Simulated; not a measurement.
# How long does r²SCAN take for SnSiNHCl?

SnSiNHCl (SMILES N#[Si][SnH][Cl]) has 5 atoms, and is taken here as neutral and with spin multiplicity 2. A run at the r²SCAN-D4/def2-SVP level (81 basis functions) needed 5.4 s, on 1 thread of an Intel Xeon at 2.7 GHz. Every run below took under a minute.

Neighbour distances: Sn–Cl 2.39 Å, Sn–Si 2.70 Å, Si–N 1.57 Å, Sn–H 1.96 Å. Single points, computed with an electronic-structure code. Settings: unrestricted. Each run used 1 thread of an Intel Xeon at 2.7 GHz.
- r²SCAN-D4 (def2-SVP, 81 functions; no search from other starts; core potential): 5.4 s; energy −1018.96977 hartree
- HF (STO-3G, 51 functions): 18 s; energy −6757.71975 hartree

No ratio is drawn from the two times, since the runs differ in settings. ⟨S²⟩ of the unrestricted determinant reaches 1.93, against 0.75 for a pure spin state.

The r²SCAN-D4/def2-SVP run was launched with `dft run input.yaml --threads 1 --pin off --max-ram 2610MiB --events-out events.jsonl --progress --plain --runs-dir runs`.

Each time is the wall time of a single run on a host shared with other jobs, which makes it rough. The times of the program are those of a development build of December 2026. Unless noted, its times include a search for a lower state from other starts. The results hold for the settings shown, and need not be converged.
